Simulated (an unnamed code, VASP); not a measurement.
# How long does HSE06 take for Ta2O5?

The system is a crystal of composition Ta2O5. A run at the HSE06 level (7 atoms, 4×4×2 k mesh) needed 35 s in the unnamed code, on one NVIDIA H100 GPU and 2 threads of an AMD EPYC 7R13 (Zen 3).

Cell: 7 atoms, space group Pmmm, edges of 3.666, 3.857 and 6.457 Å, angles of 90°, 13.04 Å³ per atom. Single points with forces and stress, run with the unnamed code. Settings: no spin polarisation.

| Method | Basis | k mesh | Gap (eV) | Pressure (GPa) | Largest force (eV/Å) | Wall time | Hardware | Notes |
| --- | --- | --- | --- | --- | --- | --- | --- | --- |
| PBE | PAW, 420 eV | 8×6×4 | 0.36 | 5.6 | 0.048 | 6.2 s | 2 threads, AMD EPYC 7R13 (Zen 3) | also bands on a path |
| r²SCAN | PAW, 500 eV | 6×6×4 | 0.64 | 0.0 | 0.002 | 11 s | 2 threads, Arm Neoverse V2 |  |
| HSE06 | PAW, 420 eV | 4×4×2 | 1.56 | −1.1 | 0.057 | 35 s | 1 × NVIDIA H100 + 2 threads, AMD EPYC 7R13 (Zen 3) | also bands on a path |
| PBE0 | PAW, 420 eV | 4×4×2 | 2.31 | −1.1 | 0.058 | 29 s | 1 × NVIDIA H100 + 2 threads, AMD EPYC 7R13 (Zen 3) | also bands on a path |

No ratio to PBE is drawn for r²SCAN, HSE06 or PBE0, since the runs differ in hardware and settings.

Starting cell: 7 atoms, space group Pmmm, edges of 3.677, 3.897 and 6.217 Å, angles of 90°, 12.73 Å³ per atom. Relaxations of cell and atoms, computed with VASP 6.6.1. Settings: plane waves to 600 eV with PAW (O, Ta_pv); an 8×8×5 k mesh; no spin polarisation. Each run used 1 MPI rank on an Intel Xeon 6975P-C (Granite Rapids).

| Method | Relaxed volume (Å³/atom) | Gap (eV) |
| --- | --- | --- |
| PBEsol | 13.05 | 0.27 |
| r²SCAN | 13.09 | 0.59 |

From PBEsol to r²SCAN the gap goes from 0.27 to 0.59 eV.

The r²SCAN (VASP) run was launched with `mpirun -np 1 vasp_std > vasp.out`.

Each time is the wall time of a single run on a shared host, where other jobs can slow it. Other jobs may have used the GPU too. The unnamed code was a development build of December 2026, and later builds may differ in speed. Gaps are read on the k mesh, which can miss the band edges. Results belong to these settings; their convergence is not shown here.
